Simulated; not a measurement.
The cost of calculations on C2H8AlO

C2H8AlO has 12 atoms, and is taken here as neutral and with spin multiplicity 2. A run at the CCSD(T)/def2-SVP level (100 basis functions) took 5.7 s, on 8 threads of an Arm Neoverse V2.

Neighbour distances: Al–O 2.10 Å, Al–C 2.00 Å, O–H 0.97 Å, C–H 1.11 Å. Single points, run with an electronic-structure code. Settings: def2-SVP (100 functions); unrestricted. Each one ran with 8 threads of an Arm Neoverse V2.

Method   Energy (hartree)  Correlation energy (hartree)  Wall time  Notes
BLYP     −398.38395        –                             0.74 s
PBE      −398.12323        –                             0.70 s
r²SCAN   −398.34886        –                             1.8 s
HF       −396.96898        –                             0.36 s
B3LYP    −398.49019        –                             0.87 s
PBE0-D4  −398.17679        –                             0.92 s
ωB97M-V  −398.35550        –                             3.9 s
B2PLYP   −398.17218        –                             1.0 s      8 frozen orbitals
MP2      −397.52008        −0.55110                      0.38 s     8 frozen orbitals
RPA@PBE  −397.86496        −0.92684                      1.3 s      8 frozen orbitals
CCSD(T)  −397.58401        −0.61503                      5.7 s      8 frozen orbitals

No ratio to PBE is drawn for the higher levels, because of different settings or searches for a lower state. MP2 gives 90 % of the correlation energy of CCSD(T).

The CCSD(T) run was launched with:
    dft run input.yaml --threads 8 --pin off --max-ram 17400MiB --events-out events.jsonl --progress --plain --runs-dir runs

Each time is the wall time of a single run on a host shared with other jobs, which makes it rough. The program was a development build of December 2026, and later builds may differ in speed. Unless noted, its times include a search for a lower state from other starts. The results hold for the settings shown, and need not be converged.
